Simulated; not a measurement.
# The cost of calculations on CHFSSn

CHFSSn (SMILES C#[S]#[Sn][F]) has 5 atoms, and is taken here as neutral and with spin multiplicity 1. A run at the r²SCAN-D4/def2-SVP level (77 basis functions) finished in 2.5 s, on 1 thread of an Arm Neoverse V1. Every run below took under ten seconds.

Neighbour distances: Sn–S 2.53 Å, Sn–F 2.06 Å, C–S 1.65 Å, C–H 1.15 Å. Single points, computed with an electronic-structure code. Each run used 1 thread of an Arm Neoverse V1.
- r²SCAN-D4 (def2-SVP, 77 functions; no search from other starts; core potential): 2.5 s; energy −750.75219 hartree
- HF (STO-3G, 47 functions): 0.91 s; energy −6492.33507 hartree

No cost ratio is given, since the runs differ in settings.

The r²SCAN-D4/def2-SVP run was launched with `dft run input.yaml --threads 1 --pin off --max-ram 2610MiB --events-out events.jsonl --progress --plain --runs-dir runs`.

Each time is the wall time of a single run on a host shared with other jobs, which makes it rough. The times of the program are those of a development build of December 2026. Unless noted, its times include a search for a lower state from other starts. Results belong to these settings; their convergence is not shown here.
